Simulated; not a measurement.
# GeH6Te: results and run times by method

GeH6Te (SMILES [GeH4].[TeH2]) has 8 atoms, and is taken here as neutral and with spin multiplicity 1. A run at the CCSD(T)/def2-TZVPPD level (215 basis functions) needed 2.2 min, on 4 threads of an Arm Neoverse V1. Every run below took under five minutes.

Neighbour distances: Te–H 1.66 Å, Ge–H 1.53 to 1.54 Å. No bond of normal length joins GeH4 and H2Te, which come within 3.49 Å. Single points, computed with an electronic-structure code. Settings: core potential. Each run used 4 threads of an Arm Neoverse V1.

| Method | Basis | Energy (hartree) | Correlation energy (hartree) | HOMO–LUMO gap (eV) | Wall time | Notes |
| --- | --- | --- | --- | --- | --- | --- |
| BLYP-D4 | def2-TZVPPD (215 functions) | −2348.59676 | – | – | 2.3 s |  |
| PBE-D4 | def2-TZVPPD (215 functions) | −2348.26288 | – | – | 1.8 s |  |
| B97M-V | def2-TZVPPD (215 functions) | −2348.20787 | – | – | 8.5 s |  |
| r²SCAN-D4 | def2-TZVPPD (215 functions) | −2348.69084 | – | – | 3.6 s |  |
| B3LYP-D4 | def2-TZVPPD (215 functions) | −2348.75560 | – | – | 2.9 s |  |
| HSE06-D4 | def2-TZVPPD (215 functions) | −2348.34057 | – | – | 2.8 s |  |
| PBE0-D4 | def2-TZVPPD (215 functions) | −2348.34331 | – | 5.81 | 2.6 s |  |
| B2PLYP | def2-TZVPPD (215 functions) | −2348.04557 | – | – | 5.5 s | 13 frozen orbitals |
| MP2 | def2-QZVPPD (384 functions) | −2347.06171 | −1.18570 | – | 15 s | 13 frozen orbitals |
| CCSD(T) | def2-TZVPPD (215 functions) | −2346.62396 | −0.79199 | – | 2.2 min | 13 frozen orbitals |

At the same numerical settings on the same kind of machine, PBE0-D4/def2-TZVPPD took about 1.4 times as long as PBE-D4/def2-TZVPPD, B2PLYP/def2-TZVPPD about 3.0 times and CCSD(T)/def2-TZVPPD about 71 times. No ratio to PBE-D4/def2-TZVPPD is drawn for MP2/def2-QZVPPD, since the runs differ in settings.

The CCSD(T)/def2-TZVPPD run was launched with `dft run in.yaml --threads 4 --pin off --events-out ev --progress --plain --max-ram 9574MiB`.

Times are wall-clock times, each measured once on a shared host, where other jobs can slow it. The times of the program are those of a development build of December 2026. Unless noted, its times include a search for a lower state from other starts. Results belong to these settings; their convergence is not shown here.
